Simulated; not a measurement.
# What PBE and CCSD(T) cost for C2H7FSSi

C2H7FSSi (SMILES FCSC[SiH3]) has 12 atoms, and is taken here as neutral and with spin multiplicity 1. A run at the CCSD(T)/def2-TZVPP level (275 basis functions) took 4.3 min, on 4 threads of an Arm Neoverse V1.

Neighbour distances include: C–S 1.78 to 1.81 Å, Si–C 1.88 Å, C–F 1.38 Å, Si–H 1.48 to 1.49 Å. Single points, run with an electronic-structure code. Each one ran with 4 threads of an Arm Neoverse V1.

| Method | Basis | Energy (hartree) | Correlation energy (hartree) | HOMO–LUMO gap (eV) | Dipole (D) | Wall time | Notes |
| --- | --- | --- | --- | --- | --- | --- | --- |
| PBE-D4 | def2-TZVPP (275 functions) | −867.51320 | – | 5.04 | 0.92 | 3.1 s | also forces |
| r²SCAN-D4 | def2-TZVPP (275 functions) | −867.89110 | – | 5.60 | 1.01 | 6.0 s | also forces |
| PBE0-D4 | def2-TZVPP (275 functions) | −867.58723 | – | 7.13 | – | 4.0 s |  |
| ωB97M-V | def2-TZVPP (275 functions) | −867.91599 | – | 10.97 | 1.07 | 14 s | also forces |
| ωB97X-V | def2-TZVPP (275 functions) | −867.87480 | – | 11.46 | – | 9.5 s |  |
| B2PLYP | def2-TZVPP (275 functions) | −867.65435 | – | – | – | 7.5 s | 13 frozen orbitals |
| MP2 | def2-QZVPP (521 functions) | −866.79610 | −0.97267 | – | – | 30 s | 13 frozen orbitals |
| CCSD(T) | def2-TZVPP (275 functions) | −866.78845 | −0.99358 | – | – | 4.3 min | 13 frozen orbitals |

With matching settings and hardware, r²SCAN-D4/def2-TZVPP took about 1.9 times as long as PBE-D4/def2-TZVPP, and ωB97M-V/def2-TZVPP about 4.5 times. No ratio to PBE-D4/def2-TZVPP is drawn for the other higher levels, since the runs differ in settings.

The CCSD(T)/def2-TZVPP run was launched with `dft run in.yaml --threads 4 --pin off --events-out ev --progress --plain --max-ram 10444MiB`.

Times are wall-clock times, each measured once on a shared host, where other jobs can slow it. The program was a development build of December 2026, and later builds may differ in speed. Unless noted, its times include a search for a lower state from other starts. Results belong to these settings; their convergence is not shown here.
